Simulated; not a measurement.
# How long does CCSD(T) take for C2H4OSi?

C2H4OSi (SMILES C#CO[SiH3]) has 8 atoms, and is taken here as neutral and with spin multiplicity 1. A run at the CCSD(T)/def2-TZVPP level (191 basis functions) finished in 42 s, on 2 threads of an Arm Neoverse V2. Every run below took under a minute.

Neighbour distances include: Si–O 1.68 Å, C–O 1.29 Å, C–C 1.20 Å, Si–H 1.48 Å. Single points, computed with an electronic-structure code. Each one ran with 2 threads of an Arm Neoverse V2.

| Method | Basis | Energy (hartree) | Correlation energy (hartree) | HOMO–LUMO gap (eV) | Dipole (D) | Wall time | Notes |
| --- | --- | --- | --- | --- | --- | --- | --- |
| LDA | def2-TZVPP (191 functions) | −440.90786 | – | 4.69 | – | 0.90 s |  |
| BLYP-D4 | def2-TZVPP (191 functions) | −443.31294 | – | 4.76 | – | 1.6 s |  |
| B97M-V | def2-TZVPP (191 functions) | −443.24546 | – | 5.20 | – | 7.5 s |  |
| r²SCAN-D4 | def2-TZVPP (191 functions) | −443.23005 | – | 5.42 | 1.67 | 4.0 s | also forces |
| HSE06-D4 | def2-TZVPP (191 functions) | −443.02842 | – | 6.14 | – | 2.4 s |  |
| PBE0-D4 | def2-TZVPP (191 functions) | −443.04326 | – | 6.92 | – | 2.2 s |  |
| r²SCANh-D4 | def2-TZVPP (191 functions) | −443.21950 | – | 6.20 | – | 3.7 s |  |
| B2PLYP | def2-TZVPP (191 functions) | −443.10868 | – | – | – | 3.8 s | 8 frozen orbitals |
| MP2 | def2-QZVPP (361 functions) | −442.60371 | −0.70384 | – | – | 13 s | 8 frozen orbitals |
| RPA@PBE | def2-TZVPP (191 functions) | −442.91257 | −1.07736 | – | – | 3.6 s | 8 frozen orbitals |
| CCSD(T) | def2-TZVPP (191 functions) | −442.59649 | −0.71283 | – | – | 42 s | 8 frozen orbitals |

On like hardware and at like settings, B2PLYP/def2-TZVPP took about 2.3 times as long as BLYP-D4/def2-TZVPP, RPA@PBE/def2-TZVPP about 2.3 times and CCSD(T)/def2-TZVPP about 26 times. No ratio to BLYP-D4/def2-TZVPP is drawn for r²SCAN-D4/def2-TZVPP or MP2/def2-QZVPP, since the runs differ in settings.

The CCSD(T)/def2-TZVPP run was launched with `dft run in.yaml --threads 2 --pin off --events-out ev --progress --plain --max-ram 4352MiB`.

Each time is the wall time of a single run on a shared host, where other jobs can slow it. The program was a development build of December 2026, and later builds may differ in speed. Unless noted, its times include a search for a lower state from other starts. The results hold for the settings shown, and need not be converged.
